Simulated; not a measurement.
What HF and r²SCAN cost for InSiH3OF2

InSiH3OF2 (SMILES O[SiH2][In]([F])[F]) has 8 atoms, and is taken here as neutral and with spin multiplicity 1. A run at the r²SCAN-D4/def2-SVP level (101 basis functions) finished in 2.1 s, on 2 threads of an Arm Neoverse V2. Every run below took under ten seconds.

Neighbour distances include: In–Si 2.60 Å, In–F 2.03 Å, Si–O 1.61 Å, Si–H 1.46 Å. Single points, computed with an electronic-structure code. Hardware for each run: 2 threads of an Arm Neoverse V2.

Method     Basis                     Energy (hartree)  HOMO–LUMO gap (eV)  Wall time  Notes
r²SCAN-D4  def2-SVP (101 functions)  −756.03793        4.58                2.1 s      no search from other starts; core potential
HF         STO-3G (54 functions)     −6240.14865       –                   0.44 s

No cost ratio is given, since the runs differ in settings.

The r²SCAN-D4/def2-SVP run was launched with:
    dft run input.yaml --threads 2 --pin off --max-ram 5220MiB --events-out events.jsonl --progress --plain --runs-dir runs

Each time is the wall time of a single run on a host shared with other jobs, which makes it rough. The program was a development build of December 2026, and later builds may differ in speed. Unless noted, its times include a search for a lower state from other starts. Results belong to these settings; their convergence is not shown here.
